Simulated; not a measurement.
# WBr6: results and run times by method

WBr6 has 7 atoms, and is taken here as neutral and with spin multiplicity 3, which need not be its ground state. A run at the r²SCAN-D4/def2-SVP level (224 basis functions) needed 93 s, on 4 threads of an Arm Neoverse V2, building on an earlier run.

Neighbour distances: W–Br 2.49 Å. Single points, computed with an electronic-structure code. Settings: def2-SVP (224 functions); unrestricted; no search from other starts; core potential. Hardware for each run: 4 threads of an Arm Neoverse V2.
- PBE-D4: 75 s; energy −15508.10226 hartree
- r²SCAN-D4 (started from an earlier run): 93 s; energy −15510.34956 hartree

No cost ratio is given, since the runs differ in settings.

The r²SCAN-D4 run was launched with `dft run in.yaml --threads 4 --pin off --events-out ev --progress --plain --max-ram 4787MiB`.

Each time is the wall time of a single run on a host shared with other jobs, which makes it rough. The program was a development build of December 2026, and later builds may differ in speed. Results belong to these settings; their convergence is not shown here.
